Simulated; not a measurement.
# Timings for SnSi2H4Cl: HF and r²SCAN

SnSi2H4Cl (SMILES [SiH2]=[SiH][SnH][Cl]) has 8 atoms, and is taken here as neutral and with spin multiplicity 2. A run at the r²SCAN-D4/def2-SVP level (100 basis functions) needed 6.0 s, on 2 threads of an Arm Neoverse V2. Every run below took under ten seconds.

Neighbour distances include: Sn–Cl 2.44 Å, Sn–Si 2.68 Å, Si–Si 2.26 Å, Sn–H 1.92 Å. Single points, computed with an electronic-structure code. Settings: unrestricted. Hardware for each run: 2 threads of an Arm Neoverse V2.
- r²SCAN-D4 (def2-SVP, 100 functions; no search from other starts; core potential): 6.0 s; energy −1255.50566 hartree
- HF (STO-3G, 58 functions): 2.5 s; energy −6991.32722 hartree

No cost ratio is given, since the runs differ in settings.

The r²SCAN-D4/def2-SVP run was launched with `dft run input.yaml --threads 2 --pin off --max-ram 4350MiB --events-out events.jsonl --progress --plain --runs-dir runs`.

Times are wall-clock times, each measured once on a host shared with other jobs, which makes it rough. The program was a development build of December 2026, and later builds may differ in speed. Unless noted, its times include a search for a lower state from other starts. Results belong to these settings; their convergence is not shown here.
